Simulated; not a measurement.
# How long does CCSDT(Q) take for AlPHCl?

AlPHCl has 4 atoms, and is taken here as neutral and with spin multiplicity 3, which need not be its ground state. A run at the CCSDT(Q)/cc-pVDZ level (59 basis functions) needed 10 s, on one NVIDIA H100 GPU and 2 threads of an AMD EPYC 7R13 (Zen 3). Every run below took under a minute.

Neighbour distances: Al–Cl 2.12 Å, Al–P 2.37 Å, P–H 1.43 Å. Single points, run with an electronic-structure code. Settings: cc-pVDZ (59 functions); unrestricted.

| Method | Energy (hartree) | Correlation energy (hartree) | Dipole (D) | Wall time | Hardware | Notes |
| --- | --- | --- | --- | --- | --- | --- |
| PBE | −1044.11118 | – | – | 1.8 s | 1 thread, AMD EPYC 7R13 (Zen 3) |  |
| r²SCAN | −1044.51601 | – | 1.98 | 4.1 s | 1 thread, AMD EPYC 7R13 (Zen 3) | also forces |
| HF | −1042.78624 | – | – | 1.9 s | 1 thread, AMD EPYC 7R13 (Zen 3) |  |
| B3LYP | −1044.64816 | – | – | 2.5 s | 1 thread, AMD EPYC 7R13 (Zen 3) |  |
| PBE0 | −1044.20475 | – | 2.03 | 2.6 s | 1 thread, AMD EPYC 7R13 (Zen 3) | also forces |
| r²SCAN0 | −1044.50708 | – | – | 4.3 s | 1 thread, AMD EPYC 7R13 (Zen 3) |  |
| B2PLYP | −1044.19705 | – | – | 2.5 s | 1 thread, AMD EPYC 7R13 (Zen 3) | 15 frozen orbitals |
| RPA@PBE | −1043.25042 | −0.49082 | – | 1.9 s | 1 thread, AMD EPYC 7R13 (Zen 3) | 15 frozen orbitals |
| CCSD(T) | −1043.10468 | −0.31844 | – | 10 s | 1 thread, AMD EPYC 7R13 (Zen 3) | 15 frozen orbitals; also forces |
| CCSDT(Q) | −1043.10676 | −0.32051 | – | 10 s | 1 × NVIDIA H100 + 2 threads, AMD EPYC 7R13 (Zen 3) | 15 frozen orbitals |

No ratio to PBE is drawn for the higher levels, because of different hardware or settings or searches for a lower state. CCSDT(Q) lies 2.08 millihartree below CCSD(T).

The CCSDT(Q) run was launched with `dft run in.yaml --threads 2 --pin off --events-out ev --progress --plain --max-ram 16896MiB --backend cuda --devices 0, --max-vram 18GiB`.

Times are wall-clock times, each measured once on a shared host, where other jobs can slow it. Other jobs may have used the GPU too. The program was a development build of December 2026, and later builds may differ in speed. Unless noted, its times include a search for a lower state from other starts. The results hold for the settings shown, and need not be converged.
